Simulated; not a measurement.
# What PBE and HSE06 cost for Be3Te2O

The system is a crystal of composition Be3Te2O. A run at the HSE06 level (6 atoms, 4×4×6 k mesh) took 44 min, on 1 thread of an Intel Xeon at 2.5 GHz (Skylake/Cascade Lake).

Cell: 6 atoms, space group Cm, edges of 6.211, 6.211 and 4.024 Å, angles of 105.8°, 105.8° and 120.6°, 18.60 Å³ per atom. Single points, run with an electronic-structure code. Settings: plane waves to 420 eV with PAW; no spin polarisation. Hardware for each run: 1 thread of an Intel Xeon at 2.5 GHz (Skylake/Cascade Lake).

| Method | k mesh | Gap (eV) | Pressure (GPa) | Largest force (eV/Å) | Wall time | Notes |
| --- | --- | --- | --- | --- | --- | --- |
| PBE | 6×6×8 | 1.96 | – | – | 51 s | started from an earlier run; also analysis of states |
| PBEsol | 6×6×8 | 1.86 | −1.9 | 0.038 | 7.6 min | also forces, stress, bands on a path, DOS, Bader charges and populations |
| HSE06 | 4×4×6 | 2.65 | −1.4 | 0.153 | 44 min | also forces, stress, bands on a path, DOS, populations and fields on a grid |

No ratio to PBE is drawn for HSE06, since the runs differ in settings.

The HSE06 run was launched with `dft run input.yaml --threads 1 --pin off --max-ram 2560MiB --backend cpu --events-out ev --progress --plain --runs-dir out`.

Times are wall-clock times, each measured once on a host shared with other jobs, which makes it rough. The program was a development build of December 2026, and later builds may differ in speed. Gaps are read on the k mesh, which can miss the band edges. The results hold for the settings shown, and need not be converged.
